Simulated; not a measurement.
# C4H3F3O: results and run times by method

C4H3F3O (SMILES CC(=C=O)C(F)(F)F) has 11 atoms, and is taken here as neutral and with spin multiplicity 3, which need not be its ground state. A run at the PBE0/def2-SVPD level (196 basis functions) finished in 9.0 s, on 2 threads of an Intel Xeon at 2.7 GHz. Every run below took under ten seconds.

Neighbour distances: C–F 1.35 Å, C–O 1.16 Å, C–C 1.33 to 1.51 Å, C–H 1.10 Å. Single point, computed with an electronic-structure code. Settings: def2-SVPD (196 functions); unrestricted. PBE0 took 9.0 s on 2 threads of an Intel Xeon at 2.7 GHz. Result: energy −527.93867 hartree.

Another geometry was used too. Neighbour distances: C–F 1.34 to 1.35 Å, C–O 1.16 Å, C–C 1.30 to 1.51 Å, C–H 1.08 to 1.09 Å. Single point, run with an electronic-structure code. Settings: def2-SVP (127 functions); unrestricted; no search from other starts. r²SCAN-D4 took 4.5 s on 2 threads of an Intel Xeon at 2.7 GHz. Result: energy −528.19684 hartree.

The PBE0/def2-SVPD run was launched with `dft run input.yaml --threads 2 --pin off --max-ram 4350MiB --events-out events.jsonl --progress --plain --runs-dir runs`.

Each time is the wall time of a single run on a host shared with other jobs, which makes it rough. The program was a development build of December 2026, and later builds may differ in speed. Unless noted, its times include a search for a lower state from other starts. Results belong to these settings; their convergence is not shown here.
